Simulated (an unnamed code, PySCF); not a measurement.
C4H8N2 at 4 levels of theory: results, times and hardware

C4H8N2 (SMILES C=CC(=N)CN) has 14 atoms, and is taken here as neutral and with spin multiplicity 1. A run at the CCSD(T)/def2-SVP level (124 basis functions) finished in 56 s in the unnamed code, on 2 threads of an AMD EPYC (Zen 3).

Neighbour distances: C–N 1.28 to 1.45 Å, C–C 1.34 to 1.53 Å, N–H 1.02 to 1.03 Å, C–H 1.09 to 1.11 Å. Single points, computed with the unnamed code. Each run used 2 threads of an AMD EPYC (Zen 3).

Method   Basis                       Energy (hartree)  Correlation energy (hartree)  Wall time  Notes
MP2      def2-TZVPP (298 functions)  −266.15920        −1.06986                      26 s       6 frozen orbitals
CCSD(T)  def2-SVP (124 functions)    −265.75088        −0.96304                      56 s       6 frozen orbitals

No ratio is drawn from the two times, since the runs differ in settings.

Another geometry was used too. Neighbour distances: C–N 1.26 to 1.45 Å, C–C 1.33 to 1.52 Å, N–H 1.01 to 1.02 Å, C–H 1.08 to 1.10 Å. NMR calculation with field gradients and fields on a grid, computed with PySCF 2.14.0 (with in-house routines). Settings: pcSseg-1 (142 functions); density fitting; PBE0. Result: mean C shielding 62.4 ppm, mean H shielding 26.78 ppm, HOMO–LUMO gap 6.31 eV.

Another geometry was used too. Neighbour distances: C–N 1.26 to 1.45 Å, C–C 1.33 to 1.51 Å, N–H 1.02 Å, C–H 1.08 to 1.10 Å. Single point, run with the unnamed code. Settings: def2-SVP (124 functions); no search from other starts. r²SCAN-D4 took 5.1 s on 2 threads of an AMD EPYC (Zen 3). Result: energy −266.34000 hartree, HOMO–LUMO gap 3.27 eV.

The CCSD(T)/def2-SVP run was launched with:
    dft run input.yaml --threads 2 --pin off --max-ram 5220MiB --events-out events.jsonl --progress --plain --runs-dir runs

Times are wall-clock times, each measured once on a shared host, where other jobs can slow it. The times of the unnamed code are those of a development build of December 2026. Unless noted, its times include a search for a lower state from other starts. The results hold for the settings shown, and need not be converged.
